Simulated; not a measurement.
# What PBE and PBE0 cost for Si4H8O4

Si4H8O4 has 16 atoms, and is taken here with a charge of +1 and with spin multiplicity 2. A run at the PBE0-D4/def2-TZVP level (320 basis functions) needed 29 s, on 4 threads of an Arm Neoverse V1. Every run below took under a minute.

Neighbour distances: Si–O 1.65 Å, Si–H 1.49 Å. Single points, computed with an electronic-structure code. Settings: def2-TZVP (320 functions); unrestricted; no search from other starts. Each run used 4 threads of an Arm Neoverse V1.

| Method | Energy (hartree) | Wall time | Notes |
| --- | --- | --- | --- |
| PBE-D4 | −1462.98119 | 11 s | started from an earlier run |
| PBE0-D4 | −1463.07576 | 29 s |  |
| r²SCANh-D4 | −1463.62390 | 32 s | started from an earlier run |

No ratio to PBE-D4 is drawn for PBE0-D4 or r²SCANh-D4, because of different settings or a start from an earlier run.

The PBE0-D4 run was launched with `dft run in.yaml --threads 4 --pin off --events-out ev --progress --plain --max-ram 4787MiB`.

Each time is the wall time of a single run on a host shared with other jobs, which makes it rough. The program was a development build of December 2026, and later builds may differ in speed. The results hold for the settings shown, and need not be converged.
